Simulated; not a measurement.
# How long does CCSDT(Q) take for GeSiHS?

GeSiHS has 4 atoms, and is taken here with a charge of +1 and with spin multiplicity 3, which need not be its ground state. A run at the CCSDT(Q)/cc-pVDZ level (68 basis functions) finished in 59 s, on 1 thread of an AMD EPYC 9B45 (Zen 5). Every run below took under a minute.

Neighbour distances: Ge–S 2.34 Å, Ge–Si 2.29 Å, Si–S 2.13 Å, Ge–H 1.54 Å. Single points, computed with an electronic-structure code. Each run used 1 thread of an AMD EPYC 9B45 (Zen 5).

| Method | Basis | Energy (hartree) | Correlation energy (hartree) | Wall time | Notes |
| --- | --- | --- | --- | --- | --- |
| BLYP | cc-pVDZ (68 functions) | −2764.96851 | – | 6.0 s | unrestricted |
| PBE | cc-pVDZ (68 functions) | −2764.28006 | – | 6.0 s | unrestricted |
| r²SCAN | cc-pVDZ (68 functions) | −2764.83935 | – | 15 s | unrestricted |
| HF | cc-pVDZ (68 functions) | −2762.04683 | – | 3.3 s | unrestricted |
| B3LYP | cc-pVDZ (68 functions) | −2764.97897 | – | 2.4 s | unrestricted |
| PBE0 | cc-pVDZ (68 functions) | −2764.38177 | – | 2.7 s | unrestricted |
| ωB97M-V | cc-pVDZ (68 functions) | −2764.74774 | – | 11 s | unrestricted |
| B2PLYP | cc-pVDZ (68 functions) | −2764.21972 | – | 4.7 s | 24 frozen orbitals; unrestricted |
| MP2 | 6-31G (57 functions) | −2761.74163 | −0.13756 | 7.5 s | 24 frozen orbitals; restricted open-shell |
| RPA@PBE | cc-pVDZ (68 functions) | −2762.49365 | −0.49290 | 7.5 s | 24 frozen orbitals; unrestricted |
| SC-NEVPT2(10,10) | cc-pVDZ (68 functions) | −2762.32054 | – | 16 s | frozen core; restricted open-shell |
| CCSD(T) | cc-pVDZ (68 functions) | −2762.36429 | −0.31746 | 21 s | 24 frozen orbitals; unrestricted |
| CCSDT(Q) | cc-pVDZ (68 functions) | −2762.36877 | −0.32193 | 59 s | 24 frozen orbitals; unrestricted |

No ratio to PBE/cc-pVDZ is drawn for the higher levels, because of different settings or searches for a lower state. CCSDT(Q)/cc-pVDZ lies 4.48 millihartree below CCSD(T)/cc-pVDZ. The T1 diagnostic reaches 0.054, so coupled cluster is less dependable here than usual.

The CCSDT(Q)/cc-pVDZ run was launched with `dft run in.yaml --threads 1 --pin off --events-out ev --progress --plain --max-ram 2393MiB`.

Times are wall-clock times, each measured once on a shared host, where other jobs can slow it. The program was a development build of December 2026, and later builds may differ in speed. Unless noted, its times include a search for a lower state from other starts. Results belong to these settings; their convergence is not shown here.
